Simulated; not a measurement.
# SrH2OBr2: results and run times by method

The system is a periodic cell of composition SrH2OBr2. A run at the r²SCAN level (24 atoms, 2×5×3 k mesh) finished in 99 s, on 1 thread of an Intel Xeon Platinum 8259CL (Cascade Lake).

Cell: 24 atoms, space group Pnma, edges of 11.591, 4.336 and 9.352 Å, angles of 90°, 19.58 Å³ per atom. Single points with forces, stress, populations and field gradients, run with an electronic-structure code. Settings: a 2×5×3 k mesh; no spin polarisation. Each one ran with 1 thread of an Intel Xeon Platinum 8259CL (Cascade Lake).

| Method | Basis | Gap (eV) | Pressure (GPa) | Largest force (eV/Å) | Wall time |
| --- | --- | --- | --- | --- | --- |
| PBE | PAW, 420 eV | 4.16 | −0.1 | 0.162 | 48 s |
| r²SCAN | PAW, 500 eV | 4.89 | −1.4 | 0.578 | 99 s |

No cost ratio is given, since the runs differ in settings.

The r²SCAN run was launched with `dft run input.yaml --threads 1 --pin off --max-ram 2560MiB --backend cpu --events-out ev --progress --plain --runs-dir out`.

Times are wall-clock times, each measured once on a shared host, where other jobs can slow it. The times of the program are those of a development build of December 2026. Gaps are read on the k mesh, which can miss the band edges. Results belong to these settings; their convergence is not shown here.
